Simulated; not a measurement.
# CH5FGeO: results and run times by method

CH5FGeO (SMILES [CH3][GeH]([OH])[F]) has 9 atoms, and is taken here as neutral and with spin multiplicity 3, which need not be its ground state. A run at the B2GP-PLYP/STO-3G level (38 basis functions) took 4.2 s, on 4 threads of an Arm Neoverse V1.

Neighbour distances include: Ge–F 1.74 Å, Ge–O 1.77 Å, Ge–C 1.92 Å, Ge–H 1.54 Å. Single points with forces, run with an electronic-structure code. Settings: STO-3G (38 functions); unrestricted. Each one ran with 4 threads of an Arm Neoverse V1.

| Method | Energy (hartree) | Dipole (D) | Wall time | Notes |
| --- | --- | --- | --- | --- |
| RPBE | −2265.90656 | 0.90 | 2.3 s |  |
| B2GP-PLYP | −2265.19892 | – | 4.2 s | 12 frozen orbitals |

No ratio is drawn from the two times, since the runs differ in settings.

Another geometry was used too. Neighbour distances include: Ge–F 1.72 Å, Ge–O 1.75 Å, Ge–C 1.96 Å, Ge–H 1.51 Å. The geometry need not be a minimum. Single point with forces, run with an electronic-structure code. Settings: cc-pVDZ (94 functions); unrestricted. r²SCANh-D3(BJ)-ATM took 21 s on 4 threads of an Arm Neoverse V1. Result: energy −2292.81580 hartree, dipole 3.09 D.

The B2GP-PLYP/STO-3G run was launched with `dft run in.yaml --threads 4 --pin off --events-out ev --progress --plain --max-ram 10444MiB`.

Each time is the wall time of a single run on a shared host, where other jobs can slow it. The program was a development build of December 2026, and later builds may differ in speed. Unless noted, its times include a search for a lower state from other starts. Results belong to these settings; their convergence is not shown here.
